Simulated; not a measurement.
# How long does CCSD(T) take for C2H7CdNO?

C2H7CdNO has 12 atoms, and is taken here with a charge of +1 and with spin multiplicity 2. A run at the CCSD(T)/def2-TZVPP level (278 basis functions) took 51 s, on one NVIDIA H100 GPU and 2 threads of an AMD EPYC 7R13 (Zen 3).

Neighbour distances include: Cd–O 1.96 Å, Cd–N 2.00 Å, C–N 1.44 Å, O–H 0.96 Å. Single points, run with an electronic-structure code. Settings: unrestricted; core potential. Hardware for each run: one NVIDIA H100 GPU and 2 threads of an AMD EPYC 7R13 (Zen 3).

| Method | Basis | Energy (hartree) | Correlation energy (hartree) | Wall time | Notes |
| --- | --- | --- | --- | --- | --- |
| PBE-D4 | def2-TZVPP (278 functions) | −377.70744 | – | 11 s |  |
| r²SCAN-D4 | def2-TZVPP (278 functions) | −377.89770 | – | 12 s |  |
| B3LYP-D4 | def2-TZVPP (278 functions) | −378.02507 | – | 7.5 s |  |
| PBE0-D4 | def2-TZVPP (278 functions) | −377.70703 | – | 9.5 s |  |
| ωB97M-V | def2-TZVPP (278 functions) | −377.79035 | – | 12 s |  |
| B2PLYP | def2-TZVPP (278 functions) | −377.69937 | – | 14 s | 4 frozen orbitals |
| MP2 | def2-QZVPP (526 functions) | −377.43190 | −1.61280 | 12 s | 4 frozen orbitals |
| CCSD(T) | def2-TZVPP (278 functions) | −377.33858 | −1.53418 | 51 s | 4 frozen orbitals |

No ratio to PBE-D4/def2-TZVPP is drawn for the higher levels, because of different settings or searches for a lower state.

The CCSD(T)/def2-TZVPP run was launched with `dft run in.yaml --threads 2 --pin off --events-out ev --progress --plain --max-ram 32768MiB --backend cuda --devices 0, --max-vram 18GiB`.

Times are wall-clock times, each measured once on a host shared with other jobs, which makes it rough. Other jobs may have used the GPU too. The program was a development build of December 2026, and later builds may differ in speed. Unless noted, its times include a search for a lower state from other starts. The results hold for the settings shown, and need not be converged.
